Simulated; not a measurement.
# Timings for C10H16: PBE, B3LYP and more

C10H16 has 26 atoms, and is taken here with a charge of −1 and with spin multiplicity 2. A run at the B3LYP-D4/def2-TZVP level (406 basis functions) finished in 4.6 s, on one NVIDIA H100 GPU and 2 threads of an AMD EPYC 7R13 (Zen 3), building on an earlier run. Every run below took under a minute.

Neighbour distances: C–C 1.54 Å, C–H 1.11 Å. Single points, computed with an electronic-structure code. Settings: def2-TZVP (406 functions); unrestricted; no search from other starts; density fitting. Each run used one NVIDIA H100 GPU and 2 threads of an AMD EPYC 7R13 (Zen 3).
- PBE-D4 (started from an earlier run): 12 s; energy −390.28835 hartree
- B3LYP-D4 (started from an earlier run): 4.6 s; energy −390.84827 hartree
- PBE0-D4: 13 s; energy −390.34536 hartree

No ratio to PBE-D4 is drawn for B3LYP-D4 or PBE0-D4, because of different settings or a start from an earlier run. The highest filled level lies above zero in at least one run, where the extra charge is then held only by the finite basis. A busy host probably lengthened the runs of PBE-D4 and PBE0-D4.

The B3LYP-D4 run was launched with `dft run in.yaml --threads 2 --pin off --events-out ev --progress --plain --max-ram 32768MiB --backend cuda --devices 0, --max-vram 18GiB`.

Times are wall-clock times, each measured once on a shared host, where other jobs can slow it. Other jobs may have used the GPU too. The program was a development build of December 2026, and later builds may differ in speed. Results belong to these settings; their convergence is not shown here.
